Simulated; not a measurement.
# Timings for CH4AlNS: LDA, CCSD(T) and more

CH4AlNS (SMILES [NH2][AlH][CH]=S) has 8 atoms, and is taken here as neutral and with spin multiplicity 1. A run at the CCSD(T)/def2-TZVPP level (202 basis functions) took 23 s, on 2 threads of an Intel Xeon 6975P-C (Granite Rapids). Every run below took under a minute.

Neighbour distances include: C–S 1.62 Å, Al–N 1.76 Å, Al–C 1.98 Å, Al–H 1.58 Å. Single points, computed with an electronic-structure code. Hardware for each run: 2 threads of an Intel Xeon 6975P-C (Granite Rapids).

| Method | Basis | Energy (hartree) | Correlation energy (hartree) | HOMO–LUMO gap (eV) | Dipole (D) | Wall time | Notes |
| --- | --- | --- | --- | --- | --- | --- | --- |
| LDA | def2-TZVPP (202 functions) | −732.69792 | – | 1.15 | – | 1.0 s |  |
| BLYP-D4 | def2-TZVPP (202 functions) | −735.93440 | – | 1.27 | – | 1.6 s |  |
| B97M-V | def2-TZVPP (202 functions) | −735.78423 | – | 1.65 | – | 5.0 s |  |
| r²SCAN-D4 | def2-TZVPP (202 functions) | −735.84023 | – | 1.50 | 1.33 | 3.0 s | also forces |
| HSE06-D4 | def2-TZVPP (202 functions) | −735.56571 | – | 2.55 | – | 2.0 s |  |
| LC-ωPBE | def2-TZVPP (202 functions) | −735.68135 | – | 8.25 | – | 1.8 s |  |
| PBE0-D4 | def2-TZVPP (202 functions) | −735.58454 | – | 3.33 | – | 1.9 s |  |
| PBE-QIDH | def2-TZVPP (202 functions) | −735.39135 | – | – | – | 4.1 s | 12 frozen orbitals |
| MP2 | def2-QZVPP (374 functions) | −734.85102 | −0.66652 | – | – | 14 s | 12 frozen orbitals |
| RPA@PBE | def2-TZVPP (202 functions) | −735.15418 | −1.04063 | – | – | 4.8 s | 12 frozen orbitals |
| CCSD(T) | def2-TZVPP (202 functions) | −734.84991 | −0.68853 | – | – | 23 s | 12 frozen orbitals |

At the same numerical settings on the same kind of machine, PBE-QIDH/def2-TZVPP took about 4.1 times as long as LDA/def2-TZVPP, RPA@PBE/def2-TZVPP about 4.8 times and CCSD(T)/def2-TZVPP about 23 times. No ratio to LDA/def2-TZVPP is drawn for r²SCAN-D4/def2-TZVPP or MP2/def2-QZVPP, since the runs differ in settings.

The CCSD(T)/def2-TZVPP run was launched with `dft run in.yaml --threads 2 --pin off --events-out ev --progress --plain --max-ram 4352MiB`.

Times are wall-clock times, each measured once on a shared host, where other jobs can slow it. The program was a development build of December 2026, and later builds may differ in speed. Unless noted, its times include a search for a lower state from other starts. The results hold for the settings shown, and need not be converged.
